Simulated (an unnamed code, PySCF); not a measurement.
# Timings for C2H6OSeSi: r²SCAN, CCSD(T) and more

C2H6OSeSi (SMILES CC(=O)[SiH2][SeH]) has 11 atoms, and is taken here as neutral and with spin multiplicity 1. A run at the CCSD(T)/def2-SVP level (122 basis functions) finished in 17 s in the unnamed code, on 2 threads of an Intel Xeon Platinum 8259CL (Cascade Lake).

Neighbour distances include: Si–Se 2.30 Å, Si–C 1.94 Å, C–O 1.21 Å, C–C 1.51 Å. Single points, run with the unnamed code. Each one ran with 2 threads of an Intel Xeon Platinum 8259CL (Cascade Lake).

| Method | Basis | Energy (hartree) | Correlation energy (hartree) | Wall time | Notes |
| --- | --- | --- | --- | --- | --- |
| MP2 | def2-TZVPP (267 functions) | −2843.91325 | −0.95585 | 11 s | 17 frozen orbitals |
| CCSD(T) | def2-SVP (122 functions) | −2843.23385 | −0.85766 | 17 s | 17 frozen orbitals |

No ratio is drawn from the two times, since the runs differ in settings.

Another geometry was used too. Neighbour distances include: Si–Se 2.27 Å, Si–C 1.94 Å, C–O 1.25 Å, C–C 1.43 Å. TDDFT calculation with polarisability and fields on a grid, run with PySCF 2.14.0 (with in-house routines). Settings: def2-SVPD (176 functions); density fitting; CAM-B3LYP (5 singlets and 2 triplets). Result: lowest singlet excitation 3.31 eV, HOMO–LUMO gap 7.27 eV.

Another geometry was used too. Neighbour distances include: Si–Se 2.29 Å, Si–C 1.93 Å, C–O 1.21 Å, C–C 1.50 Å. Single point, computed with the unnamed code. Settings: def2-SVP (122 functions); no search from other starts. r²SCAN-D4 took 2.3 s on 2 threads of an Intel Xeon Platinum 8259CL (Cascade Lake). Result: energy −2845.48474 hartree.

The CCSD(T)/def2-SVP run was launched with `dft run input.yaml --threads 2 --pin off --max-ram 4350MiB --events-out events.jsonl --progress --plain --runs-dir runs`.

Each time is the wall time of a single run on a host shared with other jobs, which makes it rough. The times of the unnamed code are those of a development build of December 2026. Unless noted, its times include a search for a lower state from other starts. Results belong to these settings; their convergence is not shown here.
